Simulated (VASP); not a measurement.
EuBrCl at 2 levels of theory: results, times and hardware

The system is a slab of composition EuBrCl. A run at the r²SCAN level (3 atoms, 9×9×1 k mesh) needed 99 min in VASP, with 1 MPI rank on an Intel Xeon.

Cell: 3 atoms, edges of 4.133, 4.133 and 32.000 Å, angles of 90°, 90° and 120°. Single points with forces, stress and populations, run with VASP 6.6.1. Settings: a 9×9×1 k mesh; spin-polarised. Each run used 1 MPI rank on an Intel Xeon.

Method      Basis                     Gap (eV)  Largest force (eV/Å)  Net moment (μB)  Wall time  Notes
PBE-D3(BJ)  PAW (Br, Cl, Eu), 520 eV  0.67      0.008                 7.00             19 min     also fields on a grid
r²SCAN      PAW (Br, Cl, Eu), 800 eV  0.91      0.020                 7.00             99 min

No cost ratio is given, since the runs differ in settings. The time of r²SCAN includes a first step with PBE, which took 28 min.

Each step of the r²SCAN run was launched with:
    mpirun -np 1 vasp_std > vasp.out

Each time is the wall time of a single run on a host shared with other jobs, which makes it rough. Gaps lie between the cell's highest filled and lowest empty level on the k mesh. Results belong to these settings; their convergence is not shown here.
